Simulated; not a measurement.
# The cost of calculations on SeS2

SeS2 has 3 atoms, and is taken here as neutral and with spin multiplicity 3, which need not be its ground state. A run at the CCSD(T)/def2-TZVPP level (132 basis functions) needed 43 s, on 4 threads of an Arm Neoverse V1, building on an earlier run.

Neighbour distances: Se–S 2.14 Å, S–S 1.96 Å. Single points, run with an electronic-structure code. Settings: unrestricted; no search from other starts; started from an earlier run. Hardware for each run: 4 threads of an Arm Neoverse V1.

| Method | Basis | Energy (hartree) | Correlation energy (hartree) | Wall time | Notes |
| --- | --- | --- | --- | --- | --- |
| PBE-D4 | def2-TZVP (122 functions) | −3197.25666 | – | 1.3 s |  |
| r²SCAN-D4 | def2-TZVP (122 functions) | −3197.87856 | – | 3.7 s |  |
| LC-ωPBE | def2-TZVP (122 functions) | −3197.35395 | – | 4.1 s |  |
| ωB97M-V | def2-TZVP (122 functions) | −3197.75374 | – | 10 s |  |
| ωB97X-V | def2-TZVP (122 functions) | −3197.57607 | – | 9.0 s |  |
| B2PLYP | def2-TZVP (122 functions) | −3197.30102 | – | 4.1 s | 19 frozen orbitals |
| MP2 | def2-TZVP (122 functions) | −3195.46499 | −0.55891 | 2.8 s | 19 frozen orbitals |
| RPA@PBE | def2-TZVP (122 functions) | −3195.78645 | −0.94629 | 1.8 s | 19 frozen orbitals |
| CCSD(T) | def2-TZVPP (132 functions) | −3195.54276 | −0.63654 | 43 s | 19 frozen orbitals |

No ratio to PBE-D4/def2-TZVP is drawn for the higher levels, because of different settings or a start from an earlier run. The T1 diagnostic reaches 0.082, so coupled cluster is less dependable here than usual.

The CCSD(T)/def2-TZVPP run was launched with `dft run in.yaml --threads 4 --pin off --events-out ev --progress --plain --max-ram 3916MiB`.

Times are wall-clock times, each measured once on a shared host, where other jobs can slow it. The times of the program are those of a development build of December 2026. The results hold for the settings shown, and need not be converged.
